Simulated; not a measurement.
# B62GeN64 at 3 levels of theory: results, times and hardware

The system is a supercell of composition B62GeN64 with a charge of −2 per cell. A run at the HSE06 level (127 atoms, 1×1×1 shifted k mesh) finished in 23 s, on one NVIDIA H100 GPU and 4 threads of an AMD EPYC 7R13 (Zen 3), building on an earlier run.

Cell: 127 atoms, edges of 9.953, 9.953 and 12.991 Å, angles of 90°, 90° and 120°, 8.78 Å³ per atom. Single points with forces, computed with an electronic-structure code. Settings: no spin polarisation. Each run used one NVIDIA H100 GPU and 4 threads of an AMD EPYC 7R13 (Zen 3).
- PBE (plane waves to 420 eV with PAW (an earlier set); 2×2×2 shifted mesh; started from an earlier run; also populations and analysis of states): 10 s; gap 1.87 eV, largest force 0.095 eV/Å
- r²SCAN (plane waves to 500 eV with PAW (an earlier set); 1×1×1 shifted mesh): 3.9 s; gap 2.12 eV, largest force 0.525 eV/Å
- HSE06 (plane waves to 420 eV with PAW (an earlier set); 1×1×1 shifted mesh; started from an earlier run; also populations and analysis of states): 23 s; gap 3.05 eV, largest force 0.639 eV/Å

No ratio to PBE is drawn for r²SCAN or HSE06, since the runs differ in settings.

Times are wall-clock times, each measured once on a host shared with other jobs, which makes it rough. Other jobs may have used the GPU too. The program was a development build of December 2026, and later builds may differ in speed. Gaps lie between the cell's highest filled and lowest empty level on the k mesh. The 1×1×1 mesh is coarse, and a denser one would cost more. Results belong to these settings; their convergence is not shown here.
